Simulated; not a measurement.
The cost of calculations on C4H6BClSi

C4H6BClSi (SMILES [SiH3]C1=CC=C(Cl)B1) has 13 atoms, and is taken here as neutral and with spin multiplicity 1. A run at the r²SCAN-D4/def2-SVP level (136 basis functions) finished in 5.7 s, on 2 threads of an Intel Xeon at 2.5 GHz (Skylake/Cascade Lake). Every run below took under ten seconds.

Neighbour distances include: C–Cl 1.72 Å, Si–C 1.87 Å, C–C 1.34 to 1.48 Å, B–C 1.57 to 1.59 Å. Single points, computed with an electronic-structure code. Each run used 2 threads of an Intel Xeon at 2.5 GHz (Skylake/Cascade Lake).

Method     Basis                     Energy (hartree)  HOMO–LUMO gap (eV)  Wall time  Notes
r²SCAN-D4  def2-SVP (136 functions)  −929.97313        1.60                5.7 s      no search from other starts
HF         STO-3G (49 functions)     −917.60893        –                   1.2 s

No ratio is drawn from the two times, since the runs differ in settings.

The r²SCAN-D4/def2-SVP run was launched with:
    dft run input.yaml --threads 2 --pin off --max-ram 5220MiB --events-out events.jsonl --progress --plain --runs-dir runs

Times are wall-clock times, each measured once on a shared host, where other jobs can slow it. The times of the program are those of a development build of December 2026. Unless noted, its times include a search for a lower state from other starts. Results belong to these settings; their convergence is not shown here.
